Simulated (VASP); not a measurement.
The cost of calculations on Ca3Mg

The system is a crystal of composition Ca3Mg. A relaxation of cell and atoms at the r²SCAN level (4 atoms, 10×10×10 k mesh) needed 58 min in VASP, with 1 MPI rank on an AMD EPYC (Zen 5).

Starting cell: 4 atoms, space group Fm-3m, edges of 5.883 Å, angles of 60°, 35.99 Å³ per atom. Relaxations of cell and atoms, run with VASP 6.6.1. Settings: no spin polarisation.

Method  Basis                    k mesh    Relaxed volume (Å³/atom)  Gap (eV)  Wall time  Hardware
LDA     PAW (Ca_sv, Mg), 600 eV  9×9×9     32.25                     none      6.4 min    1 MPI rank, Intel Xeon
PBEsol  PAW (Ca_sv, Mg), 600 eV  5×5×5     34.72                     none      2.2 min    1 MPI rank, AMD EPYC 7R13 (Zen 3)
r²SCAN  PAW (Ca_sv, Mg), 660 eV  10×10×10  36.32                     none      58 min     1 MPI rank, AMD EPYC (Zen 5)

No ratio to LDA is drawn for r²SCAN, since the runs differ in hardware and settings. The time of r²SCAN includes a first relaxation with PBE, which took 4.3 min.

Each step of the r²SCAN run was launched with:
    mpirun -np 1 vasp_std > vasp.out

Times are wall-clock times, each measured once on a shared host, where other jobs can slow it. Results belong to these settings; their convergence is not shown here.
